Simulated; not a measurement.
# What r²SCAN and CCSD(T) cost for C5H9NO

C5H9NO (SMILES C=C(C=CN)OC) has 16 atoms, and is taken here as neutral and with spin multiplicity 1. A run at the CCSD(T)/def2-SVP level (143 basis functions) took 85 s, on 2 threads of an Intel Xeon at 2.5 GHz (Skylake/Cascade Lake). Every run below took under five minutes.

Neighbour distances include: C–O 1.38 to 1.41 Å, C–N 1.37 Å, C–C 1.36 to 1.46 Å, N–H 1.02 Å. Single points, computed with an electronic-structure code. Each one ran with 2 threads of an Intel Xeon at 2.5 GHz (Skylake/Cascade Lake).
- MP2 (def2-TZVPP, 343 functions; 7 frozen orbitals): 38 s; energy −325.23506 hartree, correlation energy −1.27152 hartree
- CCSD(T) (def2-SVP, 143 functions; 7 frozen orbitals): 85 s; energy −324.72533 hartree, correlation energy −1.12909 hartree

No ratio is drawn from the two times, since the runs differ in settings.

Another geometry was used too. Neighbour distances include: C–O 1.38 to 1.40 Å, C–N 1.37 Å, C–C 1.34 to 1.45 Å, N–H 1.01 Å. Single point, run with an electronic-structure code. Settings: def2-SVP (143 functions); no search from other starts. r²SCAN-D4 took 5.4 s on 2 threads of an Intel Xeon at 2.5 GHz (Skylake/Cascade Lake). Result: energy −325.45150 hartree, HOMO–LUMO gap 3.97 eV.

The CCSD(T)/def2-SVP run was launched with `dft run input.yaml --threads 2 --pin off --max-ram 5220MiB --events-out events.jsonl --progress --plain --runs-dir runs`.

Times are wall-clock times, each measured once on a host shared with other jobs, which makes it rough. The program was a development build of December 2026, and later builds may differ in speed. Unless noted, its times include a search for a lower state from other starts. The results hold for the settings shown, and need not be converged.
